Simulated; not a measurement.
# Timings for CH8AlBOSi: HF and r²SCAN

CH8AlBOSi (SMILES BC[SiH2][O][AlH2]) has 13 atoms, and is taken here as neutral and with spin multiplicity 1. A run at the r²SCAN-D4/def2-SVP level (118 basis functions) needed 2.5 s, on 2 threads of an Intel Xeon at 2.7 GHz. Every run below took under ten seconds.

Neighbour distances include: Si–O 1.65 Å, Al–O 1.67 Å, Si–C 1.91 Å, B–C 1.54 Å. Single points, computed with an electronic-structure code. Hardware for each run: 2 threads of an Intel Xeon at 2.7 GHz.
- r²SCAN-D4 (def2-SVP, 118 functions; no search from other starts): 2.5 s; energy −674.56098 hartree
- HF (STO-3G, 41 functions): 0.31 s; energy −664.95135 hartree

No ratio is drawn from the two times, since the runs differ in settings.

The r²SCAN-D4/def2-SVP run was launched with `dft run input.yaml --threads 2 --pin off --max-ram 4350MiB --events-out events.jsonl --progress --plain --runs-dir runs`.

Each time is the wall time of a single run on a shared host, where other jobs can slow it. The times of the program are those of a development build of December 2026. Unless noted, its times include a search for a lower state from other starts. Results belong to these settings; their convergence is not shown here.
